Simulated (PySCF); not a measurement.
# What ωB97X-D and PBE0 cost for C7H4FOP

C7H4FOP (SMILES Fc1oc2ccccc2p1) has 14 atoms, and is taken here as neutral and with spin multiplicity 1. An NMR calculation at the PBE0/pcSseg-1 level (197 basis functions) finished in 24 s in PySCF, on 1 thread of an Arm Neoverse V2. Every run below took under a minute.

Neighbour distances include: C–P 1.71 to 1.79 Å, C–F 1.33 Å, C–O 1.34 to 1.35 Å, C–C 1.38 to 1.41 Å. NMR calculations with field gradients, computed with PySCF 2.14.0 (with in-house routines). Settings: pcSseg-1 (197 functions); density fitting. Each run used 1 thread of an Arm Neoverse V2.

| Method | Mean C shielding (ppm) | Mean H shielding (ppm) | HOMO–LUMO gap (eV) | Wall time |
| --- | --- | --- | --- | --- |
| PBE0 | 40.1 | 23.83 | 5.41 | 24 s |
| ωB97X-D | 38.6 | 23.93 | 8.79 | 32 s |

No ratio is drawn from the two times, since the runs differ in settings.

Times are wall-clock times, each measured once on a host shared with other jobs, which makes it rough. The results hold for the settings shown, and need not be converged.
